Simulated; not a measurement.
# Timings for C7H5NS: r²SCAN, CCSD(T) and more

C7H5NS (SMILES C#Cc1cnc(C=C)s1) has 14 atoms, and is taken here as neutral and with spin multiplicity 1. A run at the CCSD(T)/def2-SVP level (155 basis functions) needed 2.4 min, on 2 threads of an Intel Xeon at 2.5 GHz (Skylake/Cascade Lake). Every run below took under five minutes.

Neighbour distances: C–S 1.73 to 1.74 Å, C–N 1.31 to 1.35 Å, C–C 1.21 to 1.46 Å, C–H 1.07 to 1.09 Å. Single points, run with an electronic-structure code. Each one ran with 2 threads of an Intel Xeon at 2.5 GHz (Skylake/Cascade Lake).

| Method | Basis | Energy (hartree) | Correlation energy (hartree) | HOMO–LUMO gap (eV) | Dipole (D) | Wall time | Notes |
| --- | --- | --- | --- | --- | --- | --- | --- |
| PBE0 | def2-SVPD (227 functions) | −721.73716 | – | 4.56 | 0.84 | 28 s | also forces |
| MP2 | def2-TZVPP (360 functions) | −721.45187 | −1.45592 | – | – | 76 s | 13 frozen orbitals |
| CCSD(T) | def2-SVP (155 functions) | −720.78892 | −1.29331 | – | – | 2.4 min | 13 frozen orbitals |

No ratio to PBE0/def2-SVPD is drawn for MP2/def2-TZVPP or CCSD(T)/def2-SVP, since the runs differ in settings.

Another geometry was used too. Neighbour distances: C–S 1.74 to 1.76 Å, C–N 1.29 to 1.34 Å, C–C 1.20 to 1.44 Å, C–H 1.05 to 1.08 Å. Single point, run with an electronic-structure code. Settings: def2-SVP (155 functions); no search from other starts. r²SCAN-D4 took 6.9 s on 2 threads of an Intel Xeon at 2.5 GHz (Skylake/Cascade Lake). Result: energy −722.02625 hartree, HOMO–LUMO gap 3.10 eV.

The CCSD(T)/def2-SVP run was launched with `dft run input.yaml --threads 2 --pin off --max-ram 5220MiB --events-out events.jsonl --progress --plain --runs-dir runs`.

Each time is the wall time of a single run on a host shared with other jobs, which makes it rough. The program was a development build of December 2026, and later builds may differ in speed. Unless noted, its times include a search for a lower state from other starts. The results hold for the settings shown, and need not be converged.
